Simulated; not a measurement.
# MgGa2O2 at 2 levels of theory: results, times and hardware

The system is a crystal of composition MgGa2O2. A run at the r²SCAN level (10 atoms, 6×6×12 k mesh) finished in 1.9 min, on 1 thread of an Arm Neoverse V2.

Cell: 10 atoms, space group Pbam, edges of 7.465, 7.619 and 2.890 Å, angles of 90°, 16.44 Å³ per atom. Single points with forces and stress, computed with an electronic-structure code. Settings: a 6×6×12 k mesh; no spin polarisation. Each run used 1 thread of an Arm Neoverse V2.
- PBE (plane waves to 420 eV with PAW; also bands on a path, DOS, Bader charges, populations and fields on a grid): 5.4 min; gap 0.37 eV, pressure 0.0 GPa, largest force 0.002 eV/Å
- r²SCAN (plane waves to 500 eV with PAW): 1.9 min; gap 0.47 eV, pressure −3.5 GPa, largest force 0.429 eV/Å

No cost ratio is given, since the runs differ in settings.

The r²SCAN run was launched with `dft run input.yaml --threads 1 --pin off --max-ram 2560MiB --backend cpu --events-out ev --progress --plain --runs-dir out`.

Times are wall-clock times, each measured once on a shared host, where other jobs can slow it. The program was a development build of December 2026, and later builds may differ in speed. Gaps are read on the k mesh, which can miss the band edges. The results hold for the settings shown, and need not be converged.
